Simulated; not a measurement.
# What PBE and CCSD(T) cost for CH6ClNSSi

CH6ClNSSi (SMILES N[SiH](S)CCl) has 11 atoms, and is taken here as neutral and with spin multiplicity 1. A run at the CCSD(T)/def2-TZVPP level (272 basis functions) finished in 3.0 min, on 4 threads of an Arm Neoverse V2.

Neighbour distances include: Si–S 2.14 Å, C–Cl 1.79 Å, Si–N 1.71 Å, Si–C 1.88 Å. Single points, run with an electronic-structure code. Each run used 4 threads of an Arm Neoverse V2.

| Method | Basis | Energy (hartree) | Correlation energy (hartree) | HOMO–LUMO gap (eV) | Dipole (D) | Wall time | Notes |
| --- | --- | --- | --- | --- | --- | --- | --- |
| PBE-D4 | def2-TZVPP (272 functions) | −1243.87992 | – | 5.02 | 1.30 | 2.8 s | also forces |
| r²SCAN-D4 | def2-TZVPP (272 functions) | −1244.36855 | – | 5.62 | 1.33 | 6.0 s | also forces |
| PBE0-D4 | def2-TZVPP (272 functions) | −1243.98895 | – | 7.32 | – | 4.4 s |  |
| ωB97M-V | def2-TZVPP (272 functions) | −1244.39441 | – | 11.38 | 1.27 | 15 s | also forces |
| ωB97X-V | def2-TZVPP (272 functions) | −1244.30295 | – | 11.83 | – | 9.5 s |  |
| B2PLYP | def2-TZVPP (272 functions) | −1244.04367 | – | – | – | 7.0 s | 17 frozen orbitals |
| MP2 | def2-QZVPP (504 functions) | −1242.91292 | −0.95091 | – | – | 32 s | 17 frozen orbitals |
| CCSD(T) | def2-TZVPP (272 functions) | −1242.90329 | −0.97906 | – | – | 3.0 min | 17 frozen orbitals |

With matching settings and hardware, r²SCAN-D4/def2-TZVPP took about 2.1 times as long as PBE-D4/def2-TZVPP, and ωB97M-V/def2-TZVPP about 5.2 times. No ratio to PBE-D4/def2-TZVPP is drawn for the other higher levels, since the runs differ in settings.

The CCSD(T)/def2-TZVPP run was launched with `dft run in.yaml --threads 4 --pin off --events-out ev --progress --plain --max-ram 10444MiB`.

Times are wall-clock times, each measured once on a host shared with other jobs, which makes it rough. The times of the program are those of a development build of December 2026. Unless noted, its times include a search for a lower state from other starts. The results hold for the settings shown, and need not be converged.
